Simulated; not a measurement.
# RhCu: results and run times by method

The system is a crystal of composition RhCu. A run at the r²SCAN level (2 atoms, 24×24×14 k mesh) needed 7.1 min, on 1 thread of an Arm Neoverse V2. Every run below took under ten minutes.

Cell: 2 atoms, space group P-6m2, edges of 2.664, 2.664 and 4.323 Å, angles of 90°, 90° and 120°, 13.29 Å³ per atom. Single points with forces, stress and populations, run with an electronic-structure code. Settings: spin-polarised. Each one ran with 1 thread of an Arm Neoverse V2.
- PBE (plane waves to 420 eV with PAW; 6×6×4 mesh): 5.6 s; no gap, pressure 1.0 GPa, net moment 0.62 μB
- r²SCAN (plane waves to 500 eV with PAW; 24×24×14 mesh; also bands on a path, DOS, Bader charges and fields on a grid): 7.1 min; no gap, pressure −5.6 GPa, net moment 0.61 μB

No ratio is drawn from the two times, since the runs differ in settings.

The r²SCAN run was launched with `dft run input.yaml --threads 1 --pin off --max-ram 3072MiB --backend cpu --events-out ev --progress --plain --runs-dir out`.

Times are wall-clock times, each measured once on a shared host, where other jobs can slow it. The times of the program are those of a development build of December 2026. With spin, its times can include a search for a lower state. The 6×6×4 mesh is coarse, and a denser one would cost more. Some runs may not have reached the lowest state. Results belong to these settings; their convergence is not shown here.
